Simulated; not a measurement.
# How long does r²SCAN take for CH5NaOSi2?

CH5NaOSi2 has 10 atoms, and is taken here as neutral and with spin multiplicity 1. A run at the r²SCAN-D4/def2-SVP level (104 basis functions) needed 1.9 s, on 2 threads of an Arm Neoverse V2.

Neighbour distances include: Si–Si 2.71 Å, Na–Si 2.71 to 3.36 Å, Si–O 1.59 to 2.17 Å, Si–C 1.89 to 1.91 Å. Single points, computed with an electronic-structure code. Each one ran with 2 threads of an Arm Neoverse V2.

| Method | Basis | Energy (hartree) | Wall time | Notes |
| --- | --- | --- | --- | --- |
| r²SCAN-D4 | def2-SVP (104 functions) | −857.19233 | 1.9 s | no search from other starts |
| HF | STO-3G (42 functions) | −845.22312 | 0.16 s |  |

No cost ratio is given, since the runs differ in settings.

The r²SCAN-D4/def2-SVP run was launched with `dft run input.yaml --threads 2 --pin off --max-ram 4350MiB --events-out events.jsonl --progress --plain --runs-dir runs`.

Each time is the wall time of a single run on a host shared with other jobs, which makes it rough. The times of the program are those of a development build of December 2026. Unless noted, its times include a search for a lower state from other starts. The results hold for the settings shown, and need not be converged.
